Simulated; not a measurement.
# C2H7AlSi at 2 levels of theory: results, times and hardware

C2H7AlSi (SMILES C=C[SiH2][AlH2]) has 11 atoms, and is taken here as neutral and with spin multiplicity 3, which need not be its ground state. A run at the RPA@HF/STO-3G level (35 basis functions) took 0.30 s, on 2 threads of an Arm Neoverse V1. Every run below took under ten seconds.

Neighbour distances include: Al–Si 2.46 Å, Si–C 1.87 Å, C–C 1.33 Å, Si–H 1.49 to 1.50 Å. Single point, run with an electronic-structure code. Settings: STO-3G (35 functions); unrestricted. RPA@HF (12 frozen orbitals) took 0.30 s on 2 threads of an Arm Neoverse V1. Result: energy −603.50870 hartree, correlation energy −0.19594 hartree.

Another geometry was used too. Neighbour distances include: Al–Si 2.36 Å, Si–C 1.79 Å, C–C 1.28 Å, Si–H 1.43 to 1.44 Å. The geometry need not be a minimum. Single point, run with an electronic-structure code. Settings: def2-mTZVPP (122 functions); unrestricted. RPBE took 4.9 s on 2 threads of an Arm Neoverse V1. Result: energy −612.14506 hartree.

The RPA@HF/STO-3G run was launched with `dft run in.yaml --threads 2 --pin off --events-out ev --progress --plain --max-ram 4352MiB`.

Each time is the wall time of a single run on a shared host, where other jobs can slow it. The times of the program are those of a development build of December 2026. Unless noted, its times include a search for a lower state from other starts. Results belong to these settings; their convergence is not shown here.
